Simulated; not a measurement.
# Al3As3 at 7 levels of theory: results, times and hardware

Al3As3 has 6 atoms, and is taken here with a charge of −1 and with spin multiplicity 2. A run at the RPA@PBE/def2-TZVPD level (291 basis functions) took 19 s, on 4 threads of an Arm Neoverse V2, building on an earlier run. Every run below took under a minute.

Neighbour distances: Al–As 2.33 Å, Al–Al 2.87 Å. Single points, computed with an electronic-structure code. Settings: unrestricted; no search from other starts. Hardware for each run: 4 threads of an Arm Neoverse V2.

| Method | Basis | Energy (hartree) | Correlation energy (hartree) | Wall time | Notes |
| --- | --- | --- | --- | --- | --- |
| PBE-D4 | def2-TZVPD (291 functions) | −7433.78239 | – | 11 s | started from an earlier run |
| r²SCAN-D4 | def2-TZVPD (291 functions) | −7435.07523 | – | 28 s | started from an earlier run |
| HF | 6-31G (120 functions) | −7427.36510 | – | 2.6 s |  |
| B3LYP-D4 | 6-31G (120 functions) | −7434.14817 | – | 4.7 s |  |
| PBE0-D4 | def2-TZVPD (291 functions) | −7434.02961 | – | 25 s | started from an earlier run; also forces |
| MP2 | def2-TZVPD (291 functions) | −7429.55209 | −1.00430 | 21 s | 42 frozen orbitals; started from an earlier run |
| RPA@PBE | def2-TZVPD (291 functions) | −7429.96728 | −1.51777 | 19 s | 42 frozen orbitals; started from an earlier run |

On like hardware and at like settings, B3LYP-D4/6-31G took about 1.8 times as long as HF/6-31G. No ratio to HF/6-31G is drawn for PBE0-D4/def2-TZVPD, MP2/def2-TZVPD or RPA@PBE/def2-TZVPD, since the runs differ in settings.

The RPA@PBE/def2-TZVPD run was launched with `dft run in.yaml --threads 4 --pin off --events-out ev --progress --plain --max-ram 4787MiB`.

Each time is the wall time of a single run on a host shared with other jobs, which makes it rough. The times of the program are those of a development build of December 2026. The results hold for the settings shown, and need not be converged.
